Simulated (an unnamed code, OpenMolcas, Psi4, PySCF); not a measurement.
# How long does CCSD(T) take for C3H5Cl?

C3H5Cl (SMILES CC=CCl) has 9 atoms, and is taken here as neutral and with spin multiplicity 3, which need not be its ground state. A run at the CCSD(T)/cc-pVDZ level (85 basis functions) needed 85 s in the unnamed code, on 1 thread of an Arm Neoverse V1.

Neighbour distances: C–Cl 1.72 Å, C–C 1.32 to 1.49 Å, C–H 1.08 to 1.09 Å. Single points, computed with the unnamed code. Settings: cc-pVDZ (85 functions); unrestricted. Each run used 1 thread of an Arm Neoverse V1.

| Method | Energy (hartree) | Correlation energy (hartree) | Wall time | Notes |
| --- | --- | --- | --- | --- |
| PBE | −577.00342 | – | 11 s |  |
| SVWN5 | −574.74865 | – | 6.6 s |  |
| r²SCAN | −577.26128 | – | 26 s |  |
| HF | −575.87692 | – | 5.4 s |  |
| B3LYP | −577.37306 | – | 15 s |  |
| PBE0 | −577.06591 | – | 17 s |  |
| ωB97M-V | −577.26025 | – | 2.2 min |  |
| PBE-QIDH | −576.91098 | – | 20 s | 8 frozen orbitals |
| MP2 | −576.38030 | −0.50337 | 5.4 s | 8 frozen orbitals |
| RPA@PBE | −576.70199 | −0.86143 | 24 s | 8 frozen orbitals |
| CCSD(T) | −576.45154 | −0.57462 | 85 s | 8 frozen orbitals |

No ratio to PBE is drawn for the higher levels, because of different settings or searches for a lower state. MP2 gives 88 % of the correlation energy of CCSD(T).

The geometry is the same as above. Single points, computed with Psi4 1.11. Settings: cc-pVDZ (85 functions); unrestricted.

| Method | Energy (hartree) | Correlation energy (hartree) | Dipole (D) | Hardware | Notes |
| --- | --- | --- | --- | --- | --- |
| PBE | −577.00342 | – | 1.17 | 1 thread, Intel Xeon Platinum 8488C (Sapphire Rapids) |  |
| r²SCAN | −577.26123 | – | 1.46 | 1 thread, Intel Xeon Platinum 8488C (Sapphire Rapids) | also forces |
| HF | −575.87692 | – | 1.84 | 1 thread, Intel Xeon Platinum 8259CL (Cascade Lake) |  |
| HSE06 | −577.09380 | – | 1.41 | 1 thread, Intel Xeon Platinum 8259CL (Cascade Lake) | also forces |
| B2PLYP | −577.06740 | – | – | 1 thread, Intel Xeon Platinum 8259CL (Cascade Lake) | 8 frozen orbitals; density fitting for correlation |
| MP2 | −576.38030 | −0.50337 | – | 1 thread, Intel Xeon Platinum 8259CL (Cascade Lake) | 8 frozen orbitals |
| MP3 | −576.42792 | −0.55100 | – | 1 thread, Intel Xeon Platinum 8259CL (Cascade Lake) | 8 frozen orbitals |
| CCSD | −576.43644 | −0.55952 | – | 1 thread, Intel Xeon Platinum 8259CL (Cascade Lake) | 8 frozen orbitals |

MP2 gives 90 % of the correlation energy of CCSD.

The geometry is the same as above. Single points, run with PySCF 2.14.0. Settings: cc-pVDZ (85 functions); unrestricted.

| Method | Energy (hartree) | Correlation energy (hartree) | Dipole (D) | Hardware | Notes |
| --- | --- | --- | --- | --- | --- |
| PBE | −577.00342 | – | 1.17 | 1 thread, Arm Neoverse V1 |  |
| r²SCAN | −577.26127 | – | 1.46 | 1 thread, Arm Neoverse V1 |  |
| PBE0 | −577.06591 | – | 1.42 | 1 thread, Arm Neoverse V1 |  |
| B2PLYP | −577.06739 | – | – | 1 thread, Arm Neoverse V2 | 8 frozen orbitals |
| CCSD(T) | −576.45154 | −0.57462 | – | 1 thread, Arm Neoverse V1 | 8 frozen orbitals |

The geometry is the same as above. Single points, run with OpenMolcas 26.06. Settings: cc-pVDZ (85 functions). Hardware for each run: 1 thread of an Arm Neoverse V2.

| Method | Energy (hartree) | Dipole (D) | Notes |
| --- | --- | --- | --- |
| PBE | −577.00342 | 1.17 | unrestricted |
| r²SCAN | −577.26127 | 1.46 | unrestricted |
| HF | −575.87692 | 1.84 | unrestricted |
| B3LYP | −577.37306 | 1.27 | unrestricted |
| CCSD(T) | −576.45154 | – | 8 frozen orbitals; restricted open-shell |

The CCSD(T) (unnamed code) run was launched with `dft run input.yaml --threads 1 --pin off --max-ram 3480MiB --events-out events.jsonl --progress --plain --runs-dir runs`.

Each time is the wall time of a single run on a shared host, where other jobs can slow it. The times of the unnamed code are those of a development build of December 2026. Unless noted, its times include a search for a lower state from other starts. The results hold for the settings shown, and need not be converged.
